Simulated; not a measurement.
Timings for FeAg4: PBE, RPA@PBE and more

FeAg4 has 5 atoms, and is taken here with a charge of +1 and with spin multiplicity 2. A run at the RPA@PBE/def2-TZVP level (205 basis functions) needed 26 s, on 4 threads of an Arm Neoverse V1, building on an earlier run. Every run below took under five minutes.

Neighbour distances: Ag–Ag 2.84 Å, Fe–Ag 2.59 Å. Single points, computed with an electronic-structure code. Settings: def2-TZVP (205 functions); unrestricted; no search from other starts; core potential; started from an earlier run. Each run used 4 threads of an Arm Neoverse V1.

Method      Energy (hartree)  Correlation energy (hartree)  Wall time  Notes
PBE-D4      −1851.36340       –                             16 s       also forces
r²SCAN-D4   −1851.71221       –                             70 s
HF          −1846.68721       –                             25 s
PBE0-D4     −1851.27868       –                             29 s
r²SCANh-D4  −1851.62496       –                             83 s
ωB97M-V     −1851.16699       –                             80 s
MP2         −1849.10720       −2.41999                      30 s       5 frozen orbitals
RPA@PBE     −1849.72099       −3.23021                      26 s       5 frozen orbitals

No ratio to PBE-D4 is drawn for the higher levels, since the runs differ in settings. ⟨S²⟩ of the unrestricted determinant reaches 2.77, against 0.75 for a pure spin state.

The RPA@PBE run was launched with:
    dft run in.yaml --threads 4 --pin off --events-out ev --progress --plain --max-ram 4787MiB

Each time is the wall time of a single run on a shared host, where other jobs can slow it. The program was a development build of December 2026, and later builds may differ in speed. The results hold for the settings shown, and need not be converged.
